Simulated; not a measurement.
# The cost of calculations on TiSiH8O4

TiSiH8O4 has 14 atoms, and is taken here as neutral and with spin multiplicity 1. A run at the CCSD(T)/def2-TZVPP level took 14 s, on one NVIDIA H100 GPU and 2 threads of an AMD EPYC 7R13 (Zen 3). Every run below took under a minute.

Neighbour distances: Ti–O 1.76 to 1.88 Å, Si–O 1.84 Å, Si–H 1.50 to 1.76 Å, O–H 0.96 to 1.10 Å. The geometry comes from a search for a transition state. Single points, computed with an electronic-structure code. Settings: def2-TZVPP.

| Method | Energy (hartree) | Dipole (D) | Wall time | Hardware | Notes |
| --- | --- | --- | --- | --- | --- |
| LDA | −1439.61715 | 4.40 | 2.0 s | 8 threads, Intel Xeon Platinum 8488C (Sapphire Rapids) | also forces |
| PBE-D4 | −1444.31015 | 4.51 | 2.8 s | 8 threads, Intel Xeon Platinum 8488C (Sapphire Rapids) | also forces |
| B97M-V | −1444.60076 | 4.75 | 6.5 s | 8 threads, Intel Xeon Platinum 8488C (Sapphire Rapids) | also forces |
| r²SCAN-D4 | −1444.79173 | 4.58 | 3.9 s | 8 threads, Intel Xeon Platinum 8488C (Sapphire Rapids) | also forces |
| B3LYP-D4 | −1445.04226 | 4.60 | 5.0 s | 8 threads, Intel Xeon Platinum 8488C (Sapphire Rapids) | also forces |
| PBE0-D4 | −1444.33018 | 4.62 | 5.1 s | 8 threads, Intel Xeon Platinum 8488C (Sapphire Rapids) | also forces |
| ωB97M-V | −1444.78032 | 4.84 | 9.1 s | 8 threads, Intel Xeon Platinum 8488C (Sapphire Rapids) | also forces |
| PBE-QIDH | −1444.08008 | – | 5.6 s | 8 threads, Intel Xeon Platinum 8488C (Sapphire Rapids) |  |
| MP2 | −1443.29478 | – | 4.7 s | 8 threads, Intel Xeon Platinum 8488C (Sapphire Rapids) |  |
| CCSD(T) | −1443.38988 | – | 14 s | 1 × NVIDIA H100 + 2 threads, AMD EPYC 7R13 (Zen 3) |  |

On like hardware and at like settings, r²SCAN-D4 took about 1.4 times as long as PBE-D4, and ωB97M-V about 3.3 times. No ratio to PBE-D4 is drawn for PBE-QIDH, MP2 or CCSD(T), since the runs differ in hardware or settings.

The MP2 run was launched with `dft run input.yaml --threads 8 --pin off --max-ram 18432MiB --backend cpu --events-out ev --progress --plain --runs-dir out`.

Times are wall-clock times, each measured once on a shared host, where other jobs can slow it. Other jobs may have used the GPU too. The program was a development build of December 2026, and later builds may differ in speed. Unless noted, its times include a search for a lower state from other starts. Results belong to these settings; their convergence is not shown here.
